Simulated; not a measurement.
# Na3AlF6: results and run times by method

The system is a crystal of composition Na3AlF6. A relaxation of cell and atoms at the r²SCAN+rVV10 level (10 atoms, 6×6×6 k mesh) finished in 35 s, on 4 threads of an Arm Neoverse V1. Every run below took under a minute.

Starting cell: 10 atoms, space group R-3, edges of 5.523 Å, angles of 60.6°, 12.08 Å³ per atom. Relaxation of cell and atoms, run with an electronic-structure code. Settings: plane waves to 500 eV with PAW; a 6×6×6 k mesh; no spin polarisation. r²SCAN+rVV10 took 35 s on 4 threads of an Arm Neoverse V1. Result: relaxed volume 11.64 Å³/atom, gap 7.82 eV.

Starting cell: 10 atoms, space group R-3, edges of 5.449 Å, angles of 60.9°, 11.67 Å³ per atom. Relaxation of cell and atoms, computed with an electronic-structure code. Settings: plane waves to 420 eV with PAW; a 6×6×6 k mesh; no spin polarisation. PBEsol took 19 s on 4 threads of an Arm Neoverse V1. Result: relaxed volume 12.08 Å³/atom, gap 6.74 eV.

The r²SCAN+rVV10 run was launched with `dft run input.yaml --threads 4 --pin off --max-ram 4608MiB --backend cpu --events-out ev --progress --plain --runs-dir out`.

Each time is the wall time of a single run on a host shared with other jobs, which makes it rough. The times of the program are those of a development build of December 2026. Gaps are read on the k mesh, which can miss the band edges. The results hold for the settings shown, and need not be converged.
